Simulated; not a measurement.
# C2H7AlBCl: results and run times by method

C2H7AlBCl (SMILES B[CH]1[Cl+][AlH-]1[CH3]) has 12 atoms, and is taken here as neutral and with spin multiplicity 1. A run at the CCSD(T)/def2-SVP level (113 basis functions) took 6.6 s, on 2 threads of an Intel Xeon 6975P-C (Granite Rapids). Every run below took under ten seconds.

Neighbour distances include: Al–Cl 2.43 Å, C–Cl 1.90 Å, Al–C 1.95 to 2.04 Å, B–C 1.49 Å. Single points, computed with an electronic-structure code. Hardware for each run: 2 threads of an Intel Xeon 6975P-C (Granite Rapids).
- MP2 (def2-TZVPP, 275 functions; 13 frozen orbitals): 6.3 s; energy −806.68847 hartree, correlation energy −0.72576 hartree
- CCSD(T) (def2-SVP, 113 functions; 13 frozen orbitals): 6.6 s; energy −806.25868 hartree, correlation energy −0.65381 hartree

No ratio is drawn from the two times, since the runs differ in settings.

Another geometry was used too. Neighbour distances include: Al–Cl 2.21 Å, C–Cl 1.86 Å, Al–C 1.98 to 2.07 Å, B–C 1.50 Å. Single point, computed with an electronic-structure code. Settings: def2-SVP (113 functions); no search from other starts. r²SCAN-D4 took 1.4 s on 2 threads of an Intel Xeon 6975P-C (Granite Rapids). Result: energy −807.46152 hartree, HOMO–LUMO gap 5.14 eV.

The CCSD(T)/def2-SVP run was launched with `dft run input.yaml --threads 2 --pin off --max-ram 5220MiB --events-out events.jsonl --progress --plain --runs-dir runs`.

Each time is the wall time of a single run on a host shared with other jobs, which makes it rough. The program was a development build of December 2026, and later builds may differ in speed. Unless noted, its times include a search for a lower state from other starts. Results belong to these settings; their convergence is not shown here.
